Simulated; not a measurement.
# What PBE and HSE06 cost for VGa26As27

The system is a supercell of composition VGa26As27 with a charge of +2 per cell. A run at the HSE06 level (54 atoms, 1×1×1 shifted k mesh) finished in 52 s, on one NVIDIA H100 GPU and 2 threads of an AMD EPYC 7R13 (Zen 3), building on an earlier run. Every run below took under a minute.

Cell: 54 atoms, edges of 12.017 Å, angles of 60°, 22.72 Å³ per atom. Single points with forces, run with an electronic-structure code. Settings: no spin polarisation. Each run used one NVIDIA H100 GPU and 2 threads of an AMD EPYC 7R13 (Zen 3).

| Method | Basis | k mesh | Gap (eV) | Largest force (eV/Å) | Wall time | Notes |
| --- | --- | --- | --- | --- | --- | --- |
| PBE | PAW (an earlier set), 420 eV | 2×2×2 shifted | 0.09 | 0.009 | 18 s | started from an earlier run; also populations and analysis of states |
| r²SCAN | PAW (an earlier set), 500 eV | 2×2×2 shifted | 0.22 | 0.063 | 11 s |  |
| HSE06 | PAW (an earlier set), 420 eV | 1×1×1 shifted | – | 0.423 | 52 s | started from an earlier run; also populations and analysis of states |

No ratio to PBE is drawn for r²SCAN or HSE06, since the runs differ in settings. At one k point in this cell, the results of HSE06 may be off.

Each time is the wall time of a single run on a host shared with other jobs, which makes it rough. Other jobs may have used the GPU too. The program was a development build of December 2026, and later builds may differ in speed. Gaps lie between the cell's highest filled and lowest empty level on the k mesh. The results hold for the settings shown, and need not be converged.
